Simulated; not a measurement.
# CHF2NZn at 11 levels of theory: results, times and hardware

CHF2NZn (SMILES N=[C](F)[Zn][F]) has 6 atoms, and is taken here as neutral and with spin multiplicity 1. A run at the CCSD(T)/def2-TZVPP level (202 basis functions) took 1.8 min, on 4 threads of an Arm Neoverse V1.

Neighbour distances include: Zn–F 1.74 Å, Zn–C 1.93 Å, C–F 1.35 Å, C–N 1.25 Å. Single points, computed with an electronic-structure code. Each one ran with 4 threads of an Arm Neoverse V1.

| Method | Basis | Energy (hartree) | Correlation energy (hartree) | HOMO–LUMO gap (eV) | Dipole (D) | Wall time | Notes |
| --- | --- | --- | --- | --- | --- | --- | --- |
| LDA | def2-TZVPP (202 functions) | −2067.74422 | – | 4.54 | – | 0.95 s |  |
| BLYP-D4 | def2-TZVPP (202 functions) | −2072.74825 | – | 4.58 | – | 1.6 s |  |
| B97M-V | def2-TZVPP (202 functions) | −2072.24428 | – | 5.08 | – | 7.0 s |  |
| r²SCAN-D4 | def2-TZVPP (202 functions) | −2072.53869 | – | 5.01 | 1.11 | 4.0 s | also forces |
| HSE06-D4 | def2-TZVPP (202 functions) | −2072.12295 | – | 6.06 | – | 2.6 s |  |
| PBE0-D4 | def2-TZVPP (202 functions) | −2072.13706 | – | 6.84 | – | 2.4 s |  |
| r²SCAN0-D4 | def2-TZVPP (202 functions) | −2072.45290 | – | 7.12 | – | 4.2 s |  |
| B2PLYP | def2-TZVPP (202 functions) | −2072.22768 | – | – | – | 4.2 s | 13 frozen orbitals |
| MP2 | def2-QZVPP (358 functions) | −2071.23472 | −1.46683 | – | – | 13 s | 13 frozen orbitals |
| RPA@PBE | def2-TZVPP (202 functions) | −2071.53364 | −1.91811 | – | – | 4.1 s | 13 frozen orbitals |
| CCSD(T) | def2-TZVPP (202 functions) | −2071.07224 | −1.36081 | – | – | 1.8 min | 13 frozen orbitals |

At the same numerical settings on the same kind of machine, B2PLYP/def2-TZVPP took about 2.7 times as long as BLYP-D4/def2-TZVPP, RPA@PBE/def2-TZVPP about 2.6 times and CCSD(T)/def2-TZVPP about 68 times. No ratio to BLYP-D4/def2-TZVPP is drawn for r²SCAN-D4/def2-TZVPP or MP2/def2-QZVPP, since the runs differ in settings.

The CCSD(T)/def2-TZVPP run was launched with `dft run in.yaml --threads 4 --pin off --events-out ev --progress --plain --max-ram 10444MiB`.

Each time is the wall time of a single run on a host shared with other jobs, which makes it rough. The times of the program are those of a development build of December 2026. Unless noted, its times include a search for a lower state from other starts. The results hold for the settings shown, and need not be converged.
